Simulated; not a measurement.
# Timings for AgPHOF3: HF and r²SCAN

AgPHOF3 has 7 atoms, and is taken here as neutral and with spin multiplicity 3, which need not be its ground state. A run at the r²SCAN-D4/def2-SVP level (110 basis functions) took 2.4 s, on 2 threads of an Intel Xeon 6975P-C (Granite Rapids). Every run below took under ten seconds.

Neighbour distances include: Ag–P 2.72 Å, Ag–F 2.51 to 2.52 Å, Ag–O 2.00 Å, P–F 1.64 to 1.78 Å. Single points, computed with an electronic-structure code. Settings: unrestricted. Each run used 2 threads of an Intel Xeon 6975P-C (Granite Rapids).
- r²SCAN-D4 (def2-SVP, 110 functions; no search from other starts; core potential): 2.4 s; energy −863.10448 hartree
- HF (STO-3G, 57 functions): 7.2 s; energy −5851.98882 hartree

No ratio is drawn from the two times, since the runs differ in settings.

The r²SCAN-D4/def2-SVP run was launched with `dft run input.yaml --threads 2 --pin off --max-ram 5220MiB --events-out events.jsonl --progress --plain --runs-dir runs`.

Each time is the wall time of a single run on a shared host, where other jobs can slow it. The times of the program are those of a development build of December 2026. Unless noted, its times include a search for a lower state from other starts. Results belong to these settings; their convergence is not shown here.
